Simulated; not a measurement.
# Timings for HfNH2Cl3: PBE0, CCSD(T) and more

HfNH2Cl3 (SMILES [NH2][Hf]([Cl])([Cl])[Cl]) has 7 atoms, and is taken here as neutral and with spin multiplicity 3, which need not be its ground state. A run at the CCSD(T)/def2-SVP level (110 basis functions) needed 90 s, on 2 threads of an Arm Neoverse V1. Every run below took under five minutes.

Neighbour distances: Hf–Cl 2.35 to 2.42 Å, Hf–N 2.27 Å, N–H 1.02 to 1.03 Å. Single points, computed with an electronic-structure code. Settings: unrestricted; core potential. Each run used 2 threads of an Arm Neoverse V1.

| Method | Basis | Energy (hartree) | Correlation energy (hartree) | Wall time | Notes |
| --- | --- | --- | --- | --- | --- |
| MP2 | def2-TZVPP (241 functions) | −1482.91739 | −1.04434 | 44 s | 16 frozen orbitals |
| CCSD(T) | def2-SVP (110 functions) | −1482.13004 | −0.80606 | 90 s | 16 frozen orbitals |

No ratio is drawn from the two times, since the runs differ in settings.

Another geometry was used too. Neighbour distances: Hf–Cl 2.35 Å, Hf–N 1.99 Å, N–H 1.02 Å. Single point, run with an electronic-structure code. Settings: def2-TZVPD (236 functions); unrestricted; core potential. PBE0 took 60 s on 2 threads of an Arm Neoverse V1. Result: energy −1484.22859 hartree.

The CCSD(T)/def2-SVP run was launched with `dft run input.yaml --threads 2 --pin off --max-ram 5220MiB --events-out events.jsonl --progress --plain --runs-dir runs`.

Each time is the wall time of a single run on a host shared with other jobs, which makes it rough. The program was a development build of December 2026, and later builds may differ in speed. Unless noted, its times include a search for a lower state from other starts. Results belong to these settings; their convergence is not shown here.
